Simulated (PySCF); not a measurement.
# What HCTH407 and PBE0 cost for C6H10OSi

C6H10OSi (SMILES [SiH3]OC1=CCC=CC1) has 18 atoms, and is taken here as neutral and with spin multiplicity 1. An NMR calculation at the PBE0/pcSseg-1 level (193 basis functions) took 30 s in PySCF, on 1 thread of an Arm Neoverse V2. Every run below took under a minute.

Neighbour distances include: Si–O 1.62 Å, C–O 1.36 Å, C–C 1.32 to 1.50 Å, Si–H 1.45 to 1.46 Å. NMR calculations with field gradients, run with PySCF 2.14.0 (with in-house routines). Settings: density fitting. Hardware for each run: 1 thread of an Arm Neoverse V2.
- HCTH407 (pcSseg-1, 193 functions; also a triplet excitation): 42 s; mean C shielding 88.6 ppm, mean H shielding 27.30 ppm, HOMO–LUMO gap 4.87 eV
- B97-2 (def2-SVPD, 247 functions): 44 s; mean C shielding 103.3 ppm, mean H shielding 27.60 ppm, HOMO–LUMO gap 6.56 eV
- PBE0 (pcSseg-1, 193 functions): 30 s; mean C shielding 89.2 ppm, mean H shielding 27.37 ppm, HOMO–LUMO gap 6.91 eV

No ratio to HCTH407/pcSseg-1 is drawn for B97-2/def2-SVPD or PBE0/pcSseg-1, since the runs differ in settings.

Times are wall-clock times, each measured once on a host shared with other jobs, which makes it rough. Results belong to these settings; their convergence is not shown here.
